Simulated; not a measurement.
# How long does CCSD(T) take for B2NH5?

B2NH5 has 8 atoms, and is taken here as neutral and with spin multiplicity 1. A run at the CCSD(T)/def2-TZVPP level (163 basis functions) needed 19 s, on 2 threads of an Arm Neoverse V1. Every run below took under a minute.

Neighbour distances: B–N 1.59 Å, B–B 1.52 Å, N–H 1.02 Å, B–H 1.18 to 1.20 Å. Single points, computed with an electronic-structure code. Settings: def2-TZVPP (163 functions). Each run used 2 threads of an Arm Neoverse V1.

| Method | Energy (hartree) | Correlation energy (hartree) | HOMO–LUMO gap (eV) | Wall time | Notes |
| --- | --- | --- | --- | --- | --- |
| PBE-D4 | −107.23941 | – | – | 1.4 s |  |
| r²SCAN-D4 | −107.32505 | – | – | 2.5 s |  |
| B3LYP-D4 | −107.41911 | – | – | 1.6 s |  |
| PBE0-D4 | −107.25768 | – | 2.93 | 1.7 s |  |
| ωB97M-V | −107.33617 | – | – | 5.5 s |  |
| CCSD(T) | −107.14646 | −0.48302 | – | 19 s | 3 frozen orbitals |

At the same numerical settings on the same kind of machine, r²SCAN-D4 took about 1.9 times as long as PBE-D4, ωB97M-V about 4.1 times and CCSD(T) about 14 times.

The CCSD(T) run was launched with `dft run in.yaml --threads 2 --pin off --events-out ev --progress --plain --max-ram 4352MiB`.

Times are wall-clock times, each measured once on a shared host, where other jobs can slow it. The times of the program are those of a development build of December 2026. Unless noted, its times include a search for a lower state from other starts. The results hold for the settings shown, and need not be converged.
